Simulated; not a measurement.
# Timings for CH6GeOSi: ωB97X and B2PLYP

CH6GeOSi (SMILES O[SiH]1[CH2][GeH2]1) has 10 atoms, and is taken here as neutral and with spin multiplicity 3, which need not be its ground state. A run at the B2PLYP/pcseg-2 level (221 basis functions) took 37 s, on 4 threads of an Arm Neoverse V1.

Neighbour distances include: Ge–Si 2.30 Å, Ge–C 2.04 Å, Si–O 1.64 Å, Si–C 1.85 Å. Single points, computed with an electronic-structure code. Settings: unrestricted. Each run used 4 threads of an Arm Neoverse V1.
- ωB97X (cc-pVDZ, 103 functions): 34 s; energy −2483.23938 hartree
- B2PLYP (pcseg-2, 221 functions; 16 frozen orbitals; also forces): 37 s; energy −2482.77451 hartree

No cost ratio is given, since the runs differ in settings.

The B2PLYP/pcseg-2 run was launched with `dft run in.yaml --threads 4 --pin off --events-out ev --progress --plain --max-ram 10444MiB`.

Each time is the wall time of a single run on a shared host, where other jobs can slow it. The program was a development build of December 2026, and later builds may differ in speed. Unless noted, its times include a search for a lower state from other starts. Results belong to these settings; their convergence is not shown here.
